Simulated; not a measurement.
# K2PdF6 at 2 levels of theory: results, times and hardware

The system is a crystal of composition K2PdF6. A relaxation of cell and atoms at the r²SCAN+rVV10 level (9 atoms, 8×8×8 k mesh) finished in 5.3 min, on 4 threads of an Intel Xeon at 2.5 GHz (Skylake/Cascade Lake).

Starting cell: 9 atoms, space group Immm, edges of 6.789 Å, angles of 145.3°, 128.2° and 63.8°, 15.37 Å³ per atom. Relaxation of cell and atoms, computed with an electronic-structure code. Settings: plane waves to 500 eV with PAW; an 8×8×8 k mesh; no spin polarisation. r²SCAN+rVV10 took 5.3 min on 4 threads of an Intel Xeon at 2.5 GHz (Skylake/Cascade Lake). Result: relaxed volume 15.11 Å³/atom, no gap.

Starting cell: 9 atoms, space group Immm, edges of 6.798 Å, angles of 146.3°, 131.7° and 60.2°, 14.35 Å³ per atom. Relaxation of cell and atoms, computed with an electronic-structure code. Settings: plane waves to 420 eV with PAW; a 6×6×6 k mesh; no spin polarisation. PBEsol took 3.1 min on 4 threads of an Intel Xeon at 2.5 GHz (Skylake/Cascade Lake). Result: relaxed volume 15.37 Å³/atom, gap 0.09 eV.

The r²SCAN+rVV10 run was launched with `dft run input.yaml --threads 4 --pin off --max-ram 4608MiB --backend cpu --events-out ev --progress --plain --runs-dir out`.

Each time is the wall time of a single run on a host shared with other jobs, which makes it rough. The program was a development build of December 2026, and later builds may differ in speed. Gaps are read on the k mesh, which can miss the band edges. Results belong to these settings; their convergence is not shown here.
